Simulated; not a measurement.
C3H10AlClO at 2 levels of theory: results, times and hardware

C3H10AlClO (SMILES CC(C)[OH+][AlH2-][Cl]) has 16 atoms, and is taken here as neutral and with spin multiplicity 1. A run at the r²SCAN-D4/def2-SVP level (142 basis functions) finished in 3.0 s, on 2 threads of an Arm Neoverse V2. Every run below took under ten seconds.

Neighbour distances include: Al–Cl 2.06 Å, Al–O 1.89 Å, C–O 1.43 Å, C–C 1.52 Å. Single points, computed with an electronic-structure code. Hardware for each run: 2 threads of an Arm Neoverse V2.

Method     Basis                     Energy (hartree)  HOMO–LUMO gap (eV)  Wall time  Notes
r²SCAN-D4  def2-SVP (142 functions)  −897.73915        6.29                3.0 s      no search from other starts
HF         STO-3G (48 functions)     −885.61382        –                   0.24 s

No ratio is drawn from the two times, since the runs differ in settings.

The r²SCAN-D4/def2-SVP run was launched with:
    dft run input.yaml --threads 2 --pin off --max-ram 6090MiB --events-out events.jsonl --progress --plain --runs-dir runs

Each time is the wall time of a single run on a host shared with other jobs, which makes it rough. The program was a development build of December 2026, and later builds may differ in speed. Unless noted, its times include a search for a lower state from other starts. Results belong to these settings; their convergence is not shown here.
